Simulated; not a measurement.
# Timings for Cu4Al6: PBE, MP2 and more

Cu4Al6 has 10 atoms, and is taken here as neutral and with spin multiplicity 1. A run at the MP2/def2-SVP level (232 basis functions) took 16 s, on 4 threads of an Intel Xeon Platinum 8488C (Sapphire Rapids), building on an earlier run.

Neighbour distances: Cu–Cu 2.42 to 2.47 Å, Cu–Al 2.40 to 2.58 Å, Al–Al 2.61 to 2.99 Å. Single points, run with an electronic-structure code. Settings: no search from other starts; started from an earlier run. Each run used 4 threads of an Intel Xeon Platinum 8488C (Sapphire Rapids).
- PBE-D4 (def2-TZVP, 402 functions; also forces): 13 s; energy −8015.26491 hartree, HOMO–LUMO gap 0.81 eV, dipole 0.58 D
- r²SCAN-D4 (def2-TZVP, 402 functions): 24 s; energy −8016.78030 hartree, HOMO–LUMO gap 0.88 eV
- HF (def2-TZVP, 402 functions): 44 s; energy −8007.19960 hartree, HOMO–LUMO gap 5.37 eV
- PBE0-D4 (def2-TZVP, 402 functions): 46 s; energy −8015.30625 hartree, HOMO–LUMO gap 1.96 eV
- MP2 (def2-SVP, 232 functions; 66 frozen orbitals): 16 s; energy −8007.68277 hartree, correlation energy −1.88761 hartree

No ratio to PBE-D4/def2-TZVP is drawn for r²SCAN-D4/def2-TZVP, PBE0-D4/def2-TZVP or MP2/def2-SVP, since the runs differ in settings.

The MP2/def2-SVP run was launched with `dft run in.yaml --threads 4 --pin off --events-out ev --progress --plain --max-ram 9574MiB`.

Each time is the wall time of a single run on a shared host, where other jobs can slow it. The program was a development build of December 2026, and later builds may differ in speed. The results hold for the settings shown, and need not be converged.
